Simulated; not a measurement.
# Timings for CH5FGaSi: HF and r²SCAN

CH5FGaSi (SMILES [CH3][Ga+][SiH2]F) has 9 atoms, and is taken here with a charge of +1 and with spin multiplicity 1. A run at the r²SCAN-D4/def2-SVP level (103 basis functions) needed 0.88 s, on 2 threads of an Intel Xeon 6975P-C (Granite Rapids). Every run below took under ten seconds.

Neighbour distances include: Ga–Si 2.54 Å, Ga–C 2.07 Å, Si–F 1.62 Å, Si–H 1.46 Å. Single points, run with an electronic-structure code. Each run used 2 threads of an Intel Xeon 6975P-C (Granite Rapids).

| Method | Basis | Energy (hartree) | HOMO–LUMO gap (eV) | Wall time | Notes |
| --- | --- | --- | --- | --- | --- |
| r²SCAN-D4 | def2-SVP (103 functions) | −2354.52403 | 4.33 | 0.88 s | no search from other starts |
| HF | STO-3G (42 functions) | −2324.64553 | – | 0.34 s |  |

No cost ratio is given, since the runs differ in settings.

The r²SCAN-D4/def2-SVP run was launched with `dft run input.yaml --threads 2 --pin off --max-ram 4350MiB --events-out events.jsonl --progress --plain --runs-dir runs`.

Each time is the wall time of a single run on a shared host, where other jobs can slow it. The program was a development build of December 2026, and later builds may differ in speed. Unless noted, its times include a search for a lower state from other starts. The results hold for the settings shown, and need not be converged.
